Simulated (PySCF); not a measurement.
How long does ωB97X take for C6H5I?

C6H5I has 12 atoms, and is taken here with a charge of −1 and with spin multiplicity 2. A run at the ωB97X-D3(BJ)/def2-SVPD level (195 basis functions) finished in 47 s in PySCF, on 1 thread of an Arm Neoverse V2. Every run below took under a minute.

Neighbour distances: C–I 2.12 Å, C–C 1.38 Å, C–H 1.08 Å. Single points, run with PySCF 2.14.0 (with in-house routines). Settings: unrestricted; density fitting; core potential. Hardware for each run: 1 thread of an Arm Neoverse V2.

Method        Basis                        Energy (hartree)  Wall time
M06-2X        ma-def2-SVP (163 functions)  −528.97416        52 s
ωB97X-D3(BJ)  def2-SVPD (195 functions)    −529.36270        47 s

No ratio is drawn from the two times, since the runs differ in settings. The highest filled level lies above zero in at least one run, where the extra charge is then held only by the finite basis.

Each time is the wall time of a single run on a shared host, where other jobs can slow it. Results belong to these settings; their convergence is not shown here.
